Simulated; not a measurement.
# What PBE and PBE0 cost for B13

B13 has 13 atoms, and is taken here with a charge of +1 and with spin multiplicity 3, which need not be its ground state. A run at the PBE0-D4/def2-TZVP level (403 basis functions) finished in 63 s, on 4 threads of an Arm Neoverse V1. Every run below took under five minutes.

Neighbour distances: B–B 1.55 to 1.92 Å. Single points, computed with an electronic-structure code. Settings: def2-TZVP (403 functions); unrestricted; no search from other starts. Each one ran with 4 threads of an Arm Neoverse V1.

| Method | Energy (hartree) | Wall time | Notes |
| --- | --- | --- | --- |
| PBE-D4 | −322.10776 | 18 s | started from an earlier run |
| r²SCAN-D4 | −322.38941 | 34 s | started from an earlier run |
| PBE0-D4 | −322.14052 | 63 s |  |

No ratio to PBE-D4 is drawn for r²SCAN-D4 or PBE0-D4, because of different settings or a start from an earlier run.

The PBE0-D4 run was launched with `dft run in.yaml --threads 4 --pin off --events-out ev --progress --plain --max-ram 6963MiB`.

Each time is the wall time of a single run on a shared host, where other jobs can slow it. The times of the program are those of a development build of December 2026. Results belong to these settings; their convergence is not shown here.
